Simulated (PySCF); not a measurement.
# Timings for GdCl2: BLYP and B3LYP

GdCl2 has 3 atoms, and is taken here as neutral and with spin multiplicity 1. A run at the B3LYP level (67 basis functions) needed 1.6 s in PySCF, on 2 threads of an Arm Neoverse V2, building on an earlier run.

Neighbour distances: Gd–Cl 2.61 Å. Single points with forces, run with PySCF 2.14.0. Settings: Gd lcecp-0-SVP with ECP54, Cl def2-SVP (67 functions); density fitting; 8 f electrons in the core, outside the multiplicity; started from an earlier run. Hardware for each run: 2 threads of an Arm Neoverse V2.
- BLYP: 1.7 s; energy −950.14066 hartree, HOMO–LUMO gap 3.32 eV, dipole 4.94 D
- B3LYP: 1.6 s; energy −950.22057 hartree, HOMO–LUMO gap 4.86 eV, dipole 5.18 D

No cost ratio is given, because of a start from an earlier run.

The B3LYP run was launched with `OMP_NUM_THREADS=2 python run.py`.

Times are wall-clock times, each measured once on a shared host, where other jobs can slow it. Results belong to these settings; their convergence is not shown here.
